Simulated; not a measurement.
# Co4Si: results and run times by method

Co4Si has 5 atoms, and is taken here as neutral and with spin multiplicity 9, which need not be its ground state. A run at the RPA@PBE/def2-TZVP level (217 basis functions) finished in 31 s, on 4 threads of an Arm Neoverse V2, building on an earlier run. Every run below took under five minutes.

Neighbour distances: Co–Co 2.19 to 2.43 Å, Co–Si 2.25 to 2.38 Å. Single points, run with an electronic-structure code. Settings: unrestricted; no search from other starts. Each run used 4 threads of an Arm Neoverse V2.

| Method | Basis | Energy (hartree) | Correlation energy (hartree) | Dipole (D) | Wall time | Notes |
| --- | --- | --- | --- | --- | --- | --- |
| LDA | def2-TZVP (217 functions) | −5809.44754 | – | – | 7.5 s | started from an earlier run |
| PBE-D4 | def2-TZVP (217 functions) | −5819.66979 | – | 1.52 | 34 s | started from an earlier run; also forces |
| r²SCAN-D4 | def2-TZVP (217 functions) | −5820.59719 | – | – | 91 s | started from an earlier run |
| HF | 6-31G (121 functions) | −5813.38372 | – | – | 21 s |  |
| B3LYP-D4 | 6-31G (121 functions) | −5819.83115 | – | – | 71 s |  |
| HSE06-D4 | def2-TZVP (217 functions) | −5819.52451 | – | – | 1.8 min | started from an earlier run |
| PBE0-D4 | def2-TZVP (217 functions) | −5819.55109 | – | – | 2.2 min | started from an earlier run |
| MP2 | def2-TZVP (217 functions) | −5816.68259 | −2.49070 | – | 1.9 min | 25 frozen orbitals; started from an earlier run |
| RPA@PBE | def2-TZVP (217 functions) | −5817.35018 | −3.97233 | – | 31 s | 25 frozen orbitals; started from an earlier run |

With matching settings and hardware, B3LYP-D4/6-31G took about 3.4 times as long as HF/6-31G. No ratio to HF/6-31G is drawn for the other higher levels, since the runs differ in settings. ⟨S²⟩ of the unrestricted determinant reaches 21.98, against 20.00 for a pure spin state.

The RPA@PBE/def2-TZVP run was launched with `dft run in.yaml --threads 4 --pin off --events-out ev --progress --plain --max-ram 4787MiB`.

Each time is the wall time of a single run on a shared host, where other jobs can slow it. The times of the program are those of a development build of December 2026. The results hold for the settings shown, and need not be converged.
